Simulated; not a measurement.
# How long does CCSD(T) take for C2H6ClIn?

C2H6ClIn has 10 atoms, and is taken here as neutral and with spin multiplicity 1. A run at the CCSD(T)/def2-TZVPP level (238 basis functions) took 34 s, on 4 threads of an Intel Xeon 6975P-C (Granite Rapids). Every run below took under a minute.

Neighbour distances include: In–Cl 3.00 Å, In–C 2.15 to 2.18 Å, C–Cl 1.81 Å, In–H 1.72 Å. Single points, run with an electronic-structure code. Settings: core potential. Each run used 4 threads of an Intel Xeon 6975P-C (Granite Rapids).

| Method | Basis | Energy (hartree) | Correlation energy (hartree) | HOMO–LUMO gap (eV) | Dipole (D) | Wall time | Notes |
| --- | --- | --- | --- | --- | --- | --- | --- |
| PBE-D4 | def2-TZVPP (238 functions) | −729.87784 | – | 3.84 | 1.84 | 1.2 s | also forces |
| r²SCAN-D4 | def2-TZVPP (238 functions) | −730.16500 | – | 4.35 | 1.97 | 2.1 s | also forces |
| B3LYP-D4 | def2-TZVPP (238 functions) | −730.27544 | – | 5.25 | 1.97 | 2.4 s | also forces |
| PBE0-D4 | def2-TZVPP (238 functions) | −729.92829 | – | 5.74 | – | 1.6 s |  |
| ωB97X-V | def2-TZVPP (238 functions) | −730.06401 | – | 9.77 | – | 3.6 s |  |
| B2PLYP | def2-TZVPP (238 functions) | −729.74987 | – | – | – | 2.8 s | 11 frozen orbitals |
| MP2 | def2-QZVPP (446 functions) | −729.03887 | −1.07215 | – | – | 9.5 s | 11 frozen orbitals |
| CCSD(T) | def2-TZVPP (238 functions) | −728.86228 | −0.91361 | – | – | 34 s | 11 frozen orbitals |

At the same numerical settings on the same kind of machine, r²SCAN-D4/def2-TZVPP took about 1.8 times as long as PBE-D4/def2-TZVPP, and B3LYP-D4/def2-TZVPP about 2.0 times. No ratio to PBE-D4/def2-TZVPP is drawn for the other higher levels, since the runs differ in settings.

The CCSD(T)/def2-TZVPP run was launched with `dft run in.yaml --threads 4 --pin off --events-out ev --progress --plain --max-ram 10444MiB`.

Times are wall-clock times, each measured once on a shared host, where other jobs can slow it. The program was a development build of December 2026, and later builds may differ in speed. Unless noted, its times include a search for a lower state from other starts. The results hold for the settings shown, and need not be converged.
